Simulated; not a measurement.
# The cost of calculations on C3H9NSi

C3H9NSi (SMILES NC1([SiH3])CC1) has 14 atoms, and is taken here as neutral and with spin multiplicity 1. A run at the CCSD(T)/def2-SVP level (119 basis functions) needed 30 s, on 2 threads of an AMD EPYC (Zen 3). Every run below took under a minute.

Neighbour distances include: Si–C 1.88 Å, C–N 1.45 Å, C–C 1.51 to 1.52 Å, Si–H 1.49 to 1.50 Å. Single points, computed with an electronic-structure code. Hardware for each run: 2 threads of an AMD EPYC (Zen 3).

| Method | Basis | Energy (hartree) | Correlation energy (hartree) | Wall time | Notes |
| --- | --- | --- | --- | --- | --- |
| MP2 | def2-TZVPP (292 functions) | −463.10538 | −0.85198 | 21 s | 9 frozen orbitals |
| CCSD(T) | def2-SVP (119 functions) | −462.73810 | −0.77821 | 30 s | 9 frozen orbitals |

No ratio is drawn from the two times, since the runs differ in settings.

Neighbour distances at the start include: Si–C 1.92 Å, C–N 1.41 Å, C–C 1.45 to 1.53 Å, Si–H 1.49 to 1.54 Å. Geometry optimisation, run with an electronic-structure code. Settings: STO-3G (38 functions). PBE0-D4 took 29 s on 1 thread of an Intel Xeon Platinum 8375C (Ice Lake). Result: energy −458.14353 hartree, dipole 1.40 D.

Another geometry was used too. Neighbour distances include: Si–C 1.89 Å, C–N 1.44 Å, C–C 1.50 to 1.51 Å, Si–H 1.46 to 1.47 Å. Single point, computed with an electronic-structure code. Settings: def2-SVP (119 functions); no search from other starts. r²SCAN-D4 took 5.1 s on 2 threads of an AMD EPYC (Zen 3). Result: energy −463.57912 hartree, HOMO–LUMO gap 5.87 eV.

The CCSD(T)/def2-SVP run was launched with `dft run input.yaml --threads 2 --pin off --max-ram 5220MiB --events-out events.jsonl --progress --plain --runs-dir runs`.

Times are wall-clock times, each measured once on a shared host, where other jobs can slow it. The times of the program are those of a development build of December 2026. Unless noted, its times include a search for a lower state from other starts. The results hold for the settings shown, and need not be converged.
